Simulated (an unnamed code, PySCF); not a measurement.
The cost of calculations on C5H8N

C5H8N (SMILES CN(C)[c+]1cc1) has 14 atoms, and is taken here with a charge of +1 and with spin multiplicity 1. An NMR calculation at the PBE0/pcSseg-1 level (142 basis functions) finished in PySCF.

Neighbour distances: C–N 1.27 to 1.45 Å, C–C 1.34 to 1.42 Å, C–H 1.07 to 1.09 Å. Single points, computed with the unnamed code. Each run used 2 threads of an Intel Xeon at 2.7 GHz.

Method     Basis                     Energy (hartree)  Wall time  Notes
r²SCAN-D4  def2-SVP (124 functions)  −249.43060        2.2 s      no search from other starts
HF         STO-3G (38 functions)     −245.15599        0.33 s

No ratio is drawn from the two times, since the runs differ in settings.

Neighbour distances: C–N 1.27 to 1.45 Å, C–C 1.34 to 1.42 Å, C–H 1.07 to 1.09 Å. NMR calculation with field gradients and fields on a grid, run with PySCF 2.14.0 (with in-house routines). Settings: pcSseg-1 (142 functions); density fitting; PBE0. Result: mean C shielding 79.4 ppm, mean H shielding 26.71 ppm, HOMO–LUMO gap 6.85 eV.

The r²SCAN-D4/def2-SVP run was launched with:
    dft run input.yaml --threads 2 --pin off --max-ram 4350MiB --events-out events.jsonl --progress --plain --runs-dir runs

Each time is the wall time of a single run on a host shared with other jobs, which makes it rough. The times of the unnamed code are those of a development build of December 2026. Unless noted, its times include a search for a lower state from other starts. Results belong to these settings; their convergence is not shown here.
